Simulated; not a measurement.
# Timings for C8H6BF3Se: HF and r²SCAN

C8H6BF3Se has 19 atoms, and is taken here as neutral and with spin multiplicity 1. A run at the r²SCAN-D4/def2-SVP level (230 basis functions) finished in 25 s, on 8 threads of an Intel Xeon Platinum 8259CL (Cascade Lake).

Neighbour distances include: C–F 1.34 Å, B–F 1.31 to 1.33 Å, C–C 1.37 to 1.49 Å, B–C 1.55 Å. No bond of normal length joins C8H6BF3 and Se, which come within 7.54 Å. Single points, run with an electronic-structure code. Each one ran with 8 threads of an Intel Xeon Platinum 8259CL (Cascade Lake).
- r²SCAN-D4 (def2-SVP, 230 functions; no search from other starts): 25 s; energy −3033.16558 hartree
- HF (STO-3G, 84 functions): 6.0 s; energy −2994.61581 hartree

No ratio is drawn from the two times, since the runs differ in settings.

The r²SCAN-D4/def2-SVP run was launched with `dft run input.yaml --threads 8 --pin off --max-ram 13920MiB --events-out events.jsonl --progress --plain --runs-dir runs`.

Each time is the wall time of a single run on a shared host, where other jobs can slow it. The times of the program are those of a development build of December 2026. Unless noted, its times include a search for a lower state from other starts. Results belong to these settings; their convergence is not shown here.
